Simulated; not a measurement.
# What PBE and CCSDT(Q) cost for CH2Ru

CH2Ru has 4 atoms, and is taken here with a charge of +1 and with spin multiplicity 6, which need not be its ground state. A run at the CCSDT(Q)/def2-SVP level (55 basis functions) took 5.4 min, on 1 thread of an AMD EPYC.

Neighbour distances: Ru–C 1.84 Å, C–H 1.10 Å. Single points, run with an electronic-structure code. Settings: def2-SVP (55 functions); core potential. Hardware for each run: 1 thread of an AMD EPYC.

| Method | Energy (hartree) | Correlation energy (hartree) | Wall time | Notes |
| --- | --- | --- | --- | --- |
| LDA | −133.13570 | – | 11 s | unrestricted |
| PBE | −133.67480 | – | 24 s | unrestricted |
| r²SCAN | −133.73321 | – | 33 s | unrestricted; also forces |
| HF | −132.76836 | – | 8.0 s | unrestricted |
| B3LYP | −133.73901 | – | 6.5 s | unrestricted |
| PBE0 | −133.65197 | – | 9.0 s | unrestricted; also forces |
| ωB97M-V | −133.58741 | – | 25 s | unrestricted; also forces |
| PBE-QIDH | −133.43764 | – | 12 s | 5 frozen orbitals; unrestricted |
| RPA@PBE | −133.17072 | −0.44341 | 27 s | 5 frozen orbitals; unrestricted |
| MRCISD+Q(13,11) | −133.04252 | – | 73 s | frozen core; restricted open-shell |
| CCSD(T) | −133.04662 | −0.27826 | 1.8 min | 5 frozen orbitals; unrestricted; also forces |
| CCSDT(Q) | −133.04839 | −0.28003 | 5.4 min | 5 frozen orbitals; unrestricted |

No ratio to PBE is drawn for the higher levels, because of different settings or searches for a lower state. CCSDT(Q) lies 1.77 millihartree below CCSD(T). A busy host probably lengthened the run of HF.

The CCSDT(Q) run was launched with `dft run in.yaml --threads 1 --pin off --events-out ev --progress --plain --max-ram 2393MiB`.

Each time is the wall time of a single run on a host shared with other jobs, which makes it rough. The times of the program are those of a development build of December 2026. Unless noted, its times include a search for a lower state from other starts. The results hold for the settings shown, and need not be converged.
